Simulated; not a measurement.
BNH6 at 2 levels of theory: results, times and hardware

BNH6 has 8 atoms, and is taken here as neutral and with spin multiplicity 1. A geometry optimisation at the PBE0-D4/def2-SVP level (58 basis functions) finished in 19 s, on 1 thread of an Arm Neoverse V1. Every run below took under a minute.

Neighbour distances at the start: N–H 1.02 to 1.04 Å, B–H 1.20 to 1.21 Å. No bond of normal length joins BH3 and NH3, which come within 1.87 Å. Geometry optimisation, run with an electronic-structure code. Settings: def2-SVP (58 functions). PBE0-D4 took 19 s on 1 thread of an Arm Neoverse V1. Result: energy −83.04316 hartree, dipole 5.74 D.

Neighbour distances at the start: N–H 1.02 to 1.04 Å, B–H 1.20 to 1.21 Å. No bond of normal length joins BH3 and NH3, which come within 1.87 Å. Geometry optimisation, computed with an electronic-structure code. Settings: def2-SVP (58 functions). r²SCAN took 20 s on 1 thread of an Arm Neoverse V1. Result: energy −83.09013 hartree, dipole 5.73 D.

The PBE0-D4 run was launched with:
    dft run input.yaml --threads 1 --pin off --max-ram 2048MiB --backend cpu --events-out ev --progress --plain --runs-dir out

Each time is the wall time of a single run on a host shared with other jobs, which makes it rough. The program was a development build of December 2026, and later builds may differ in speed. Unless noted, its times include a search for a lower state from other starts. Results belong to these settings; their convergence is not shown here.
